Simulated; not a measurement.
# What PBEsol and HSE06 cost for MoSi127C128

The system is a supercell of composition MoSi127C128 with a charge of +1 per cell. A run at the HSE06 level (256 atoms, 1×1×1 shifted k mesh) took 9.9 min, on one NVIDIA GB300 GPU and 8 threads of an Arm Neoverse V2.

Cell: 256 atoms, edges of 12.312, 10.663 and 20.152 Å, angles of 90°, 10.33 Å³ per atom. Single point with forces, populations and analysis of states, computed with an electronic-structure code. Settings: plane waves to 420 eV with PAW; a 1×1×1 shifted k mesh; spin-polarised; symmetry off. HSE06 took 9.9 min on one NVIDIA GB300 GPU and 8 threads of an Arm Neoverse V2. Result: largest force 0.085 eV/Å.

At one k point in this cell, the results of HSE06 may be off.

Starting cell: 256 atoms, edges of 12.312, 10.663 and 20.152 Å, angles of 90°, 10.33 Å³ per atom. Its atoms' positions may differ from those above. Relaxation of the atoms, run with an electronic-structure code. Further output: populations. Settings: plane waves to 420 eV with PAW; a 1×1×1 shifted k mesh; spin-polarised; symmetry off. PBEsol took 67 s on one NVIDIA GB300 GPU and 8 threads of an Arm Neoverse V2. Result: gap 0.08 eV, net moment 1.00 μB.

The HSE06 run was launched with `dft run in.yaml --threads 8 --pin off --max-ram 118750MiB --runs-dir r --events-out ev --progress --plain --backend cuda --devices 0,`.

Times are wall-clock times, each measured once on a shared host, where other jobs can slow it. Other jobs may have used the GPU too. The program was a development build of December 2026, and later builds may differ in speed. With spin, its times can include a search for a lower state. Gaps lie between the cell's highest filled and lowest empty level on the k mesh. The results hold for the settings shown, and need not be converged.
